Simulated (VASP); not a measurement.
What PBE and r²SCAN cost for Li4Be3P3O12Cl

The system is a periodic cell of composition Li4Be3P3O12Cl. A run at the r²SCAN level (46 atoms, 3×3×3 k mesh) needed 15 min in VASP, with 4 MPI ranks on an Intel Xeon Platinum 8488C (Sapphire Rapids).

Cell: 46 atoms, space group P-43n, edges of 8.115 Å, angles of 90°, 11.62 Å³ per atom. Single points with forces, stress and field gradients, computed with VASP 6.6.1. Settings: a 3×3×3 k mesh; no spin polarisation.

Method  Basis                              Gap (eV)  Pressure (GPa)  Largest force (eV/Å)  Wall time  Hardware
PBE     PAW (Be, Cl, Li_sv, O, P), 650 eV  6.24      −0.5            0.067                 44 s       1 × NVIDIA H100 + 1 MPI rank, AMD EPYC 7R13 (Zen 3)
r²SCAN  PAW (Be, Cl, Li_sv, O, P), 720 eV  6.88      −4.8            0.586                 15 min     4 MPI ranks, Intel Xeon Platinum 8488C (Sapphire Rapids)

No cost ratio is given, since the runs differ in hardware and settings. The time of r²SCAN includes a first step with PBE, which took 3.6 min. A busy host probably lengthened the run of r²SCAN.

Each step of the r²SCAN run was launched with:
    mpirun -np 4 vasp_std > vasp.out

Each time is the wall time of a single run on a shared host, where other jobs can slow it. Other jobs may have used the GPU too. Gaps are read on the k mesh, which can miss the band edges. Results belong to these settings; their convergence is not shown here.
